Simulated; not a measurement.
# GeH3ClF2 at 2 levels of theory: results, times and hardware

GeH3ClF2 has 7 atoms, and is taken here as neutral and with spin multiplicity 1. A geometry optimisation at the PBE0-D4/def2-SVP level (93 basis functions) finished in 38 s, on 2 threads of an Arm Neoverse V1. Every run below took under a minute.

Neighbour distances at the start: Ge–F 1.73 Å, Ge–H 1.52 to 1.54 Å, Cl–H 1.33 Å. No bond of normal length joins GeH2F2 and HCl, which come within 1.87 Å. Geometry optimisation, run with an electronic-structure code. Settings: def2-SVP (93 functions). PBE0-D4 took 38 s on 2 threads of an Arm Neoverse V1. Result: energy −2737.59325 hartree, dipole 1.42 D.

Neighbour distances at the start: Ge–F 1.74 to 1.75 Å, Ge–H 1.54 to 1.55 Å, Cl–H 1.34 Å. No bond of normal length joins GeH2F2 and HCl, which come within 1.86 Å. Geometry optimisation, run with an electronic-structure code. Settings: def2-SVP (93 functions). PBE took 25 s on 2 threads of an Intel Xeon Platinum 8488C (Sapphire Rapids). Result: energy −2737.49467 hartree, dipole 1.37 D.

The PBE0-D4 run was launched with `dft run input.yaml --threads 2 --pin off --max-ram 3072MiB --backend cpu --events-out ev --progress --plain --runs-dir out`.

Times are wall-clock times, each measured once on a host shared with other jobs, which makes it rough. The times of the program are those of a development build of December 2026. Unless noted, its times include a search for a lower state from other starts. Results belong to these settings; their convergence is not shown here.
